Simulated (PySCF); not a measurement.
# How long does G₀W₀@PBE0 take for GeAsH5O?

GeAsH5O (SMILES O[AsH][GeH3]) has 8 atoms, and is taken here as neutral and with spin multiplicity 1. A run at the G₀W₀@PBE0/aug-pc-1 level (140 basis functions) took 72 s in PySCF, on 1 thread of an Intel Xeon Platinum 8488C (Sapphire Rapids).

Neighbour distances include: Ge–As 2.43 Å, As–O 1.81 Å, As–H 1.53 Å, Ge–H 1.54 Å. Single points, computed with PySCF 2.14.0.

| Method | Basis | Energy (hartree) | Correlation energy (hartree) | HOMO–LUMO gap (eV) | Dipole (D) | Wall time | Hardware | Notes |
| --- | --- | --- | --- | --- | --- | --- | --- | --- |
| PBE | def2-SVP (103 functions) | −4389.76560 | – | 4.57 | 1.09 | 46 s | 1 thread, Intel Xeon Platinum 8259CL (Cascade Lake) | also forces |
| HF | def2-SVP (103 functions) | −4386.72945 | – | 12.46 | 1.17 | 18 s | 1 thread, Intel Xeon Platinum 8259CL (Cascade Lake) | also forces |
| B3LYP | def2-SVP (103 functions) | −4390.59528 | – | 6.14 | 1.16 | 43 s | 1 thread, Intel Xeon Platinum 8259CL (Cascade Lake) | also forces |
| PBE0 | def2-SVP (103 functions) | −4389.88905 | – | 6.58 | 1.05 | 48 s | 1 thread, Intel Xeon Platinum 8259CL (Cascade Lake) | also forces |
| MP2 | STO-3G (46 functions) | −4337.90980 | −0.10538 | – | – | 9.0 s | 1 thread, Intel Xeon Platinum 8259CL (Cascade Lake) | 19 frozen orbitals; also forces |
| G₀W₀@PBE0 | pc-1 (93 functions) | – | – | 10.53 | – | 32 s | 1 thread, Intel Xeon Platinum 8488C (Sapphire Rapids) |  |
| G₀W₀@PBE0 | aug-pc-1 (140 functions) | – | – | 9.57 | – | 72 s | 1 thread, Intel Xeon Platinum 8488C (Sapphire Rapids) |  |

With matching settings and hardware, PBE0/def2-SVP took about as long as PBE/def2-SVP. No ratio to PBE/def2-SVP is drawn for MP2/STO-3G, G₀W₀@PBE0/pc-1 or G₀W₀@PBE0/aug-pc-1, since the runs differ in hardware or settings. The GW gap is that between quasiparticle levels.

The G₀W₀@PBE0/aug-pc-1 run was launched with `OMP_NUM_THREADS=1 python run.py`.

Each time is the wall time of a single run on a shared host, where other jobs can slow it. Results belong to these settings; their convergence is not shown here.
